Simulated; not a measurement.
# What HF and r²SCAN cost for CH4OSSi

CH4OSSi (SMILES O=[SiH]CS) has 8 atoms, and is taken here as neutral and with spin multiplicity 1. A run at the r²SCAN-D4/def2-SVP level (84 basis functions) needed 2.2 s, on 2 threads of an Intel Xeon at 2.5 GHz (Skylake/Cascade Lake). Every run below took under ten seconds.

Neighbour distances include: C–S 1.84 Å, Si–O 1.51 Å, Si–C 1.90 Å, S–H 1.33 Å. Single points, computed with an electronic-structure code. Hardware for each run: 2 threads of an Intel Xeon at 2.5 GHz (Skylake/Cascade Lake).

| Method | Basis | Energy (hartree) | Wall time | Notes |
| --- | --- | --- | --- | --- |
| r²SCAN-D4 | def2-SVP (84 functions) | −802.98898 | 2.2 s | no search from other starts |
| HF | STO-3G (32 functions) | −792.27007 | 0.35 s |  |

No ratio is drawn from the two times, since the runs differ in settings.

The r²SCAN-D4/def2-SVP run was launched with `dft run input.yaml --threads 2 --pin off --max-ram 4350MiB --events-out events.jsonl --progress --plain --runs-dir runs`.

Times are wall-clock times, each measured once on a shared host, where other jobs can slow it. The program was a development build of December 2026, and later builds may differ in speed. Unless noted, its times include a search for a lower state from other starts. The results hold for the settings shown, and need not be converged.
